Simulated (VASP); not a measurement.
# The cost of calculations on Al3SiCN3

The system is a periodic cell of composition Al3SiCN3. A run at the HSE06 level (96 atoms, 1×1×1 k mesh) finished in 12 min in VASP, on one NVIDIA H100 GPU and 1 MPI rank on an Intel Xeon Platinum 8481C (Sapphire Rapids).

Cell: 96 atoms, space group P1, edges of 9.367, 10.798 and 9.976 Å, angles of 90°, 10.51 Å³ per atom. Single points with forces and stress, computed with VASP 6.6.1. Settings: plane waves to 520 eV with PAW (Al, C, N, Si); no spin polarisation.

| Method | k mesh | Gap (eV) | Pressure (GPa) | Largest force (eV/Å) | Wall time | Hardware | Notes |
| --- | --- | --- | --- | --- | --- | --- | --- |
| PBEsol | 1×1×1 shifted | 2.43 | 0.1 | 0.044 | 35 min | 1 MPI rank, Intel Xeon 6975P-C (Granite Rapids) | symmetry off; also fields on a grid |
| HSE06 | 1×1×1 | 3.33 | −2.1 | 0.268 | 12 min | 1 × NVIDIA H100 + 1 MPI rank, Intel Xeon Platinum 8481C (Sapphire Rapids) | PRECFOCK = Fast |

No ratio is drawn from the two times, since the runs differ in hardware and settings. The time of HSE06 includes a first step with PBE, which took 82 s. A busy host probably lengthened the run of PBEsol.

Each step of the HSE06 run was launched with `mpirun -np 1 vasp_gam > vasp.out`.

Each time is the wall time of a single run on a shared host, where other jobs can slow it. Other jobs may have used the GPU too. Gaps are read on the k mesh, which can miss the band edges. Results belong to these settings; their convergence is not shown here.
